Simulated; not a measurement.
# What HF and r²SCAN cost for AlSi2H3

AlSi2H3 has 6 atoms, and is taken here with a charge of +1 and with spin multiplicity 2. A run at the r²SCAN-D4/def2-SVP level (69 basis functions) needed 8.4 s, on 1 thread of an Arm Neoverse V1. Every run below took under ten seconds.

Neighbour distances: Si–Si 2.34 Å, Al–Si 2.63 to 2.70 Å, Al–H 1.54 to 1.67 Å. Single points, run with an electronic-structure code. Settings: unrestricted. Each one ran with 1 thread of an Arm Neoverse V1.

| Method | Basis | Energy (hartree) | Wall time | Notes |
| --- | --- | --- | --- | --- |
| r²SCAN-D4 | def2-SVP (69 functions) | −822.42952 | 8.4 s | no search from other starts |
| HF | STO-3G (30 functions) | −811.61732 | 0.95 s |  |

No cost ratio is given, since the runs differ in settings. ⟨S²⟩ of the unrestricted determinant reaches 0.99, against 0.75 for a pure spin state.

The r²SCAN-D4/def2-SVP run was launched with `dft run input.yaml --threads 1 --pin off --max-ram 2610MiB --events-out events.jsonl --progress --plain --runs-dir runs`.

Each time is the wall time of a single run on a host shared with other jobs, which makes it rough. The program was a development build of December 2026, and later builds may differ in speed. Unless noted, its times include a search for a lower state from other starts. The results hold for the settings shown, and need not be converged.
